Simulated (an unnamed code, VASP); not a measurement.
# Timings for N: PBE and r²SCAN

The system is a crystal of composition N. A run at the r²SCAN level (1 atom, 10×10×10 k mesh) needed 11 s in VASP, with 1 MPI rank on an Intel Xeon Platinum 8481C (Sapphire Rapids).

Cell: 1 atom, space group Pm-3m, edges of 1.889 Å, angles of 90°, 6.74 Å³ per atom. Single points, computed with VASP 6.6.1. Settings: no spin polarisation.

| Method | Basis | k mesh | Gap (eV) | Pressure (GPa) | Wall time | Hardware | Notes |
| --- | --- | --- | --- | --- | --- | --- | --- |
| PBE | PAW (N), 520 eV | 58×58×58 | none | −7.5 | 85 s | 1 MPI rank, AMD EPYC 9R45 (Zen 5) | also fields on a grid |
| r²SCAN | PAW (N), 660 eV | 10×10×10 | none | −15.0 | 11 s | 1 MPI rank, Intel Xeon Platinum 8481C (Sapphire Rapids) |  |

No ratio is drawn from the two times, since the runs differ in hardware and settings. The time of r²SCAN includes a first step with PBE, which took 2.9 s.

Starting cell: 1 atom, space group Pm-3m, edges of 2.012 Å, angles of 90°, 8.14 Å³ per atom. Relaxation of cell and atoms, computed with the unnamed code. Settings: plane waves to 500 eV with PAW; a 10×10×10 k mesh; no spin polarisation; r²SCAN. Result: relaxed volume 6.32 Å³/atom, no gap.

Each step of the r²SCAN (VASP) run was launched with `mpirun -np 1 vasp_std > vasp.out`.

Times are wall-clock times, each measured once on a host shared with other jobs, which makes it rough. Results belong to these settings; their convergence is not shown here.
